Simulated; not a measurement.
What PBE and PBE0 cost for AsS4

AsS4 has 5 atoms, and is taken here with a charge of −1 and with spin multiplicity 3, which need not be its ground state. A run at the PBE0-D4/def2-TZVPD level (238 basis functions) finished in 42 s, on 4 threads of an Intel Xeon 6975P-C (Granite Rapids). Every run below took under a minute.

Neighbour distances: As–S 2.27 Å, S–S 2.08 to 2.12 Å. Single points, run with an electronic-structure code. Settings: def2-TZVPD (238 functions); unrestricted; no search from other starts. Each one ran with 4 threads of an Intel Xeon 6975P-C (Granite Rapids).

Method     Energy (hartree)  Wall time  Notes
PBE-D4     −3827.79330       6.0 s      started from an earlier run
r²SCAN-D4  −3828.66380       18 s       started from an earlier run
PBE0-D4    −3827.95649       42 s

No ratio to PBE-D4 is drawn for r²SCAN-D4 or PBE0-D4, because of different settings or a start from an earlier run. The highest filled level lies above zero in at least one run, where the extra charge is then held only by the finite basis.

The PBE0-D4 run was launched with:
    dft run in.yaml --threads 4 --pin off --events-out ev --progress --plain --max-ram 4787MiB

Each time is the wall time of a single run on a host shared with other jobs, which makes it rough. The times of the program are those of a development build of December 2026. The results hold for the settings shown, and need not be converged.
